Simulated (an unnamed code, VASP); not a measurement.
# How long does r²SCAN take for Co3Au?

The system is a crystal of composition Co3Au. A run at the r²SCAN level (4 atoms, 9×9×9 k mesh) finished in 2.8 min in VASP, with 1 MPI rank on an AMD EPYC 7R13 (Zen 3).

Starting cell: 4 atoms, space group Pm-3m, edges of 3.619 Å, angles of 90°, 11.85 Å³ per atom. Relaxation of cell and atoms, computed with the unnamed code. Further output: populations. Settings: plane waves to 420 eV with PAW; a 6×6×6 k mesh; spin-polarised; PBE. Result: relaxed volume 12.72 Å³/atom, no gap, net moment 5.29 μB.

Another cell: 4 atoms, space group Pm-3m, edges of 3.858 Å, angles of 90°, 14.36 Å³ per atom. Single point, run with VASP 6.6.1. Settings: plane waves to 520 eV with PAW (Au, Co); a 9×9×9 k mesh; no spin polarisation. r²SCAN took 2.8 min with 1 MPI rank on an AMD EPYC 7R13 (Zen 3). Result: no gap, pressure −27.7 GPa.

The time of r²SCAN includes a first step with PBE, which took 40 s. A busy host probably lengthened the run of r²SCAN.

Each step of the r²SCAN run was launched with `mpirun -np 1 vasp_std > vasp.out`.

Times are wall-clock times, each measured once on a shared host, where other jobs can slow it. The unnamed code was a development build of December 2026. The results hold for the settings shown, and need not be converged.
